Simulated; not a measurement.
# What PBE and CCSDT(Q) cost for HfNH2

HfNH2 has 4 atoms, and is taken here with a charge of +1 and with spin multiplicity 5, which need not be its ground state. A run at the CCSDT(Q)/def2-TZVPP level (115 basis functions) took 2.9 min, on one NVIDIA H100 GPU and 2 threads of an AMD EPYC 7R13 (Zen 3). Every run below took under five minutes.

Neighbour distances: Hf–N 2.33 Å, N–H 1.03 Å. Single points, computed with an electronic-structure code. Settings: def2-TZVPP (115 functions); unrestricted; core potential.

| Method | Energy (hartree) | Correlation energy (hartree) | Wall time | Hardware | Notes |
| --- | --- | --- | --- | --- | --- |
| LDA | −102.94958 | – | 9.5 s | 1 × NVIDIA H100 + 2 threads, AMD EPYC 7R13 (Zen 3) |  |
| PBE | −103.51167 | – | 15 s | 1 × NVIDIA H100 + 2 threads, AMD EPYC 7R13 (Zen 3) |  |
| r²SCAN | −103.56582 | – | 16 s | 1 × NVIDIA H100 + 2 threads, AMD EPYC 7R13 (Zen 3) |  |
| HF | −102.80088 | – | 8.5 s | 1 thread, AMD EPYC 7R13 (Zen 3) |  |
| B3LYP | −103.58419 | – | 12 s | 1 × NVIDIA H100 + 2 threads, AMD EPYC 7R13 (Zen 3) |  |
| PBE0 | −103.49224 | – | 16 s | 1 × NVIDIA H100 + 2 threads, AMD EPYC 7R13 (Zen 3) |  |
| ωB97M-V | −103.45719 | – | 52 s | 1 × NVIDIA H100 + 2 threads, AMD EPYC 7R13 (Zen 3) |  |
| B2PLYP | −103.35232 | – | 12 s | 1 × NVIDIA H100 + 2 threads, AMD EPYC 7R13 (Zen 3) | 5 frozen orbitals |
| RPA@PBE | −103.18921 | −0.40890 | 27 s | 1 × NVIDIA H100 + 2 threads, AMD EPYC 7R13 (Zen 3) | 5 frozen orbitals |
| CCSD(T) | −103.03187 | −0.23098 | 33 s | 1 × NVIDIA H100 + 2 threads, AMD EPYC 7R13 (Zen 3) | 5 frozen orbitals |
| CCSDT(Q) | −103.03281 | −0.23192 | 2.9 min | 1 × NVIDIA H100 + 2 threads, AMD EPYC 7R13 (Zen 3) | 5 frozen orbitals |

No ratio to PBE is drawn for the higher levels, because of searches for a lower state. CCSDT(Q) lies 0.94 millihartree below CCSD(T).

The CCSDT(Q) run was launched with `dft run in.yaml --threads 2 --pin off --events-out ev --progress --plain --max-ram 24576MiB --backend cuda --devices 0, --max-vram 18GiB`.

Each time is the wall time of a single run on a host shared with other jobs, which makes it rough. Other jobs may have used the GPU too. The program was a development build of December 2026, and later builds may differ in speed. Unless noted, its times include a search for a lower state from other starts. The results hold for the settings shown, and need not be converged.
